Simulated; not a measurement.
# Timings for CH4Na2Si: HF and r²SCAN

CH4Na2Si has 8 atoms, and is taken here as neutral and with spin multiplicity 1. A run at the r²SCAN-D4/def2-SVP level (82 basis functions) needed 7.4 s, on 2 threads of an Intel Xeon at 2.5 GHz (Skylake/Cascade Lake). Every run below took under ten seconds.

Neighbour distances include: Na–Si 2.83 to 3.15 Å, Na–Na 3.18 Å, Si–C 1.77 Å, Na–C 2.56 Å. Single points, run with an electronic-structure code. Each run used 2 threads of an Intel Xeon at 2.5 GHz (Skylake/Cascade Lake).
- r²SCAN-D4 (def2-SVP, 82 functions; no search from other starts): 7.4 s; energy −654.16063 hartree
- HF (STO-3G, 36 functions): 1.8 s; energy −644.83564 hartree

No ratio is drawn from the two times, since the runs differ in settings. A busy host probably lengthened the run of r²SCAN-D4/def2-SVP.

The r²SCAN-D4/def2-SVP run was launched with `dft run input.yaml --threads 2 --pin off --max-ram 4350MiB --events-out events.jsonl --progress --plain --runs-dir runs`.

Times are wall-clock times, each measured once on a shared host, where other jobs can slow it. The program was a development build of December 2026, and later builds may differ in speed. Unless noted, its times include a search for a lower state from other starts. The results hold for the settings shown, and need not be converged.
